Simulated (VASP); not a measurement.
Ca2O2 at 2 levels of theory: results, times and hardware

The system is a slab of composition Ca2O2. A run at the r²SCAN level (4 atoms, 5×5×1 k mesh) finished in 2.3 min in VASP, with 1 MPI rank on an Intel Xeon 6975P-C (Granite Rapids). Every run below took under five minutes.

Starting cell: 4 atoms, edges of 3.421, 3.421 and 16.419 Å, angles of 90°. Relaxation of the atoms, computed with VASP 6.6.1. Settings: plane waves to 520 eV with PAW (Ca_sv, O); an 8×8×1 k mesh; no spin polarisation. PBE took 1.9 min with 2 MPI ranks on an AMD EPYC 9R14 (Zen 4). Result: gap 2.59 eV.

Another structure of this composition: 4 atoms, edges of 3.403, 3.403 and 19.168 Å, angles of 90°, 90° and 60°. Single point with forces and stress, run with VASP 6.6.1. Settings: plane waves to 580 eV with PAW (Ca_sv, O); a 5×5×1 k mesh; no spin polarisation. r²SCAN took 2.3 min with 1 MPI rank on an Intel Xeon 6975P-C (Granite Rapids). Result: no gap, largest force 3.546 eV/Å.

The forces show that the atoms are well away from equilibrium. The time of r²SCAN includes a first step with PBE, which took 35 s.

Each step of the r²SCAN run was launched with:
    mpirun -np 1 vasp_std > vasp.out

Times are wall-clock times, each measured once on a shared host, where other jobs can slow it. Gaps lie between the cell's highest filled and lowest empty level on the k mesh. Results belong to these settings; their convergence is not shown here.
